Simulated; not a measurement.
# BiTe2: results and run times by method

BiTe2 has 3 atoms, and is taken here as neutral and with spin multiplicity 2. A run at the CCSD(T)/def2-SVP level (78 basis functions) took 8.5 s, on 4 threads of an Arm Neoverse V1, building on an earlier run. Every run below took under a minute.

Neighbour distances: Bi–Te 2.75 Å. Single points, computed with an electronic-structure code. Settings: unrestricted; no search from other starts; core potential; started from an earlier run. Each one ran with 4 threads of an Arm Neoverse V1.

| Method | Basis | Energy (hartree) | Correlation energy (hartree) | Dipole (D) | Wall time | Notes |
| --- | --- | --- | --- | --- | --- | --- |
| BLYP-D4 | def2-TZVP (150 functions) | −750.65082 | – | – | 2.8 s |  |
| PBE-D4 | def2-TZVP (150 functions) | −750.78846 | – | 2.49 | 2.8 s | also forces |
| r²SCAN-D4 | def2-TZVP (150 functions) | −751.06983 | – | – | 7.0 s |  |
| PBE0-D4 | def2-TZVP (150 functions) | −750.78254 | – | – | 6.5 s |  |
| PBE-QIDH | def2-TZVP (150 functions) | −750.20733 | – | – | 29 s | 12 frozen orbitals |
| CCSD(T) | def2-SVP (78 functions) | −747.96099 | −0.34726 | – | 8.5 s | 12 frozen orbitals |

No ratio to PBE-D4/def2-TZVP is drawn for the higher levels, since the runs differ in settings. ⟨S²⟩ of the unrestricted determinant reaches 1.61, against 0.75 for a pure spin state. The T1 diagnostic reaches 0.057, so coupled cluster is less dependable here than usual.

The CCSD(T)/def2-SVP run was launched with `dft run in.yaml --threads 4 --pin off --events-out ev --progress --plain --max-ram 3916MiB`.

Times are wall-clock times, each measured once on a host shared with other jobs, which makes it rough. The program was a development build of December 2026, and later builds may differ in speed. The results hold for the settings shown, and need not be converged.
